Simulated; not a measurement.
The cost of calculations on Ga48O71

The system is a supercell of composition Ga48O71 with a charge of +1 per cell. A run at the HSE06 level (119 atoms, 1×1×1 shifted k mesh) took 1.8 min, on one NVIDIA GB200 GPU and 8 threads of an Arm Neoverse V2. Every run below took under five minutes.

Cell: 119 atoms, edges of 12.277, 9.142 and 11.621 Å, angles of 90°, 103.7° and 90°, 10.65 Å³ per atom. Single points with forces, populations and analysis of states, run with an electronic-structure code. Settings: a 1×1×1 shifted k mesh; spin-polarised; symmetry off.

Method  Basis        Gap (eV)  Largest force (eV/Å)  Net moment (μB)  Wall time  Hardware
LDA     PAW, 420 eV  0.50      0.213                 1.00             9.9 s      1 × NVIDIA H100 + 4 threads, AMD EPYC 7R13 (Zen 3)
PBE     PAW, 420 eV  0.78      0.227                 1.00             10 s       1 × NVIDIA H100 + 4 threads, AMD EPYC 7R13 (Zen 3)
r²SCAN  PAW, 500 eV  1.26      0.166                 1.00             18 s       1 × NVIDIA H100 + 4 threads, AMD EPYC 7R13 (Zen 3)
HSE06   PAW, 420 eV  1.88      0.341                 1.00             1.8 min    1 × NVIDIA GB200 + 8 threads, Arm Neoverse V2
PBE0    PAW, 420 eV  2.61      0.345                 1.00             3.3 min    1 × NVIDIA H100 + 4 threads, AMD EPYC 7R13 (Zen 3)

No ratio to PBE is drawn for r²SCAN, HSE06 or PBE0, because of different hardware or settings or searches for a lower state. From PBE to HSE06 the gap goes from 0.78 to 1.88 eV.

The HSE06 run was launched with:
    dft run in.yaml --threads 8 --pin off --max-ram 118750MiB --runs-dir r --events-out ev --progress --plain --backend cuda --devices 0, --max-vram 170GiB

Each time is the wall time of a single run on a shared host, where other jobs can slow it. Other jobs may have used the GPU too. The times of the program are those of a development build of December 2026. With spin, its times can include a search for a lower state. Gaps lie between the cell's highest filled and lowest empty level on the k mesh. The results hold for the settings shown, and need not be converged.
